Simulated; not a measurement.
# CuCl at 2 levels of theory: results, times and hardware

The system is a periodic cell of composition CuCl. A run at the HSE06 level (64 atoms, 1×1×1 k mesh) finished in 70 s, on one NVIDIA H100 GPU and 4 threads of an AMD EPYC 7R13 (Zen 3). Every run below took under five minutes.

Cell: 64 atoms, space group F-43m, edges of 10.579 Å, angles of 90°, 18.50 Å³ per atom. Single points with forces, populations and analysis of states, computed with an electronic-structure code. Settings: a 1×1×1 k mesh; no spin polarisation. Each one ran with one NVIDIA H100 GPU and 4 threads of an AMD EPYC 7R13 (Zen 3).

| Method | Basis | Gap (eV) | Wall time | Notes |
| --- | --- | --- | --- | --- |
| r²SCAN | PAW, 500 eV | 1.05 | 8.8 s |  |
| HSE06 | PAW, 420 eV | 2.47 | 70 s | also fields on a grid |

No cost ratio is given, since the runs differ in settings.

The HSE06 run was launched with `dft run in.yaml --threads 4 --pin off --max-ram 61750MiB --runs-dir r --events-out ev --progress --plain --backend cuda --devices 0, --max-vram 37GiB`.

Times are wall-clock times, each measured once on a shared host, where other jobs can slow it. Other jobs may have used the GPU too. The program was a development build of December 2026, and later builds may differ in speed. Gaps are read on the k mesh, which can miss the band edges. Results belong to these settings; their convergence is not shown here.
